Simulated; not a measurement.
# How long does r²SCAN take for Si4H4?

Si4H4 (SMILES [Si]=[Si]=[SiH][SiH3]) has 8 atoms, and is taken here as neutral and with spin multiplicity 1. A run at the r²SCAN-D4/def2-SVP level (92 basis functions) took 4.5 s, on 1 thread of an Intel Xeon at 2.5 GHz (Skylake/Cascade Lake).

Neighbour distances: Si–Si 2.16 to 2.28 Å, Si–H 1.47 to 1.50 Å. Single points, computed with an electronic-structure code. Each one ran with 1 thread of an Intel Xeon at 2.5 GHz (Skylake/Cascade Lake).

| Method | Basis | Energy (hartree) | HOMO–LUMO gap (eV) | Wall time | Notes |
| --- | --- | --- | --- | --- | --- |
| r²SCAN-D4 | def2-SVP (92 functions) | −1159.76842 | 0.73 | 4.5 s | no search from other starts |
| HF | STO-3G (40 functions) | −1144.48373 | – | 1.1 s |  |

No ratio is drawn from the two times, since the runs differ in settings.

The r²SCAN-D4/def2-SVP run was launched with `dft run input.yaml --threads 1 --pin off --max-ram 2610MiB --events-out events.jsonl --progress --plain --runs-dir runs`.

Times are wall-clock times, each measured once on a host shared with other jobs, which makes it rough. The program was a development build of December 2026, and later builds may differ in speed. Unless noted, its times include a search for a lower state from other starts. The results hold for the settings shown, and need not be converged.
